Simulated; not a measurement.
# C3H5KZn: results and run times by method

C3H5KZn has 10 atoms, and is taken here as neutral and with spin multiplicity 1. A run at the r²SCAN-D4/def2-SVP level (122 basis functions) finished in 3.9 s, on 2 threads of an Arm Neoverse V1. Every run below took under ten seconds.

Neighbour distances include: K–Zn 2.89 Å, Zn–C 2.38 Å, K–C 2.56 to 3.35 Å, C–C 1.35 to 1.52 Å. Single points, computed with an electronic-structure code. Each run used 2 threads of an Arm Neoverse V1.
- r²SCAN-D4 (def2-SVP, 122 functions; no search from other starts): 3.9 s; energy −2496.02849 hartree
- HF (STO-3G, 51 functions): 2.0 s; energy −2465.35340 hartree

No ratio is drawn from the two times, since the runs differ in settings.

The r²SCAN-D4/def2-SVP run was launched with `dft run input.yaml --threads 2 --pin off --max-ram 4350MiB --events-out events.jsonl --progress --plain --runs-dir runs`.

Each time is the wall time of a single run on a host shared with other jobs, which makes it rough. The program was a development build of December 2026, and later builds may differ in speed. Unless noted, its times include a search for a lower state from other starts. Results belong to these settings; their convergence is not shown here.
